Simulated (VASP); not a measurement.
The cost of calculations on K2NaInF6

The system is a crystal of composition K2NaInF6. A run at the r²SCAN level (10 atoms, 5×5×5 k mesh) needed 9.0 min in VASP, with 1 MPI rank on an AMD EPYC 7R13 (Zen 3). Every run below took under ten minutes.

Cell: 10 atoms, space group Fm-3m, edges of 6.174 Å, angles of 60°, 16.64 Å³ per atom. Single points with forces and stress, computed with VASP 6.6.1. Settings: a 5×5×5 k mesh; no spin polarisation.

Method  Basis                                           Gap (eV)  Pressure (GPa)  Largest force (eV/Å)  Wall time  Hardware
LDA     PAW (F_GW, In_d_GW, K_sv_GW, Na_sv_GW), 550 eV  4.95      –               0.377                 2.1 min    1 MPI rank, Intel Xeon Platinum 8559C (Emerald Rapids)
PBE     PAW (F, In_d, K_sv, Na_pv), 520 eV              5.23      −0.1            0.005                 90 s       1 MPI rank, Intel Xeon Platinum 8488C (Sapphire Rapids)

No cost ratio is given, since the runs differ in hardware and settings.

Another cell: 10 atoms, space group Fm-3m, edges of 6.029 Å, angles of 60°, 15.50 Å³ per atom. Single point with forces, stress and fields on a grid, computed with VASP 6.6.1. Settings: plane waves to 660 eV with PAW (F, In_d, K_sv, Na_pv); a 5×5×5 k mesh; no spin polarisation. r²SCAN took 9.0 min with 1 MPI rank on an AMD EPYC 7R13 (Zen 3). Result: gap 6.60 eV, pressure 8.3 GPa, largest force 2.885 eV/Å.

The forces show that the atoms are well away from equilibrium. The time of r²SCAN includes a first step with PBE, which took 2.0 min.

Each step of the r²SCAN run was launched with:
    mpirun -np 1 vasp_std > vasp.out

Each time is the wall time of a single run on a host shared with other jobs, which makes it rough. Gaps are read on the k mesh, which can miss the band edges. Results belong to these settings; their convergence is not shown here.
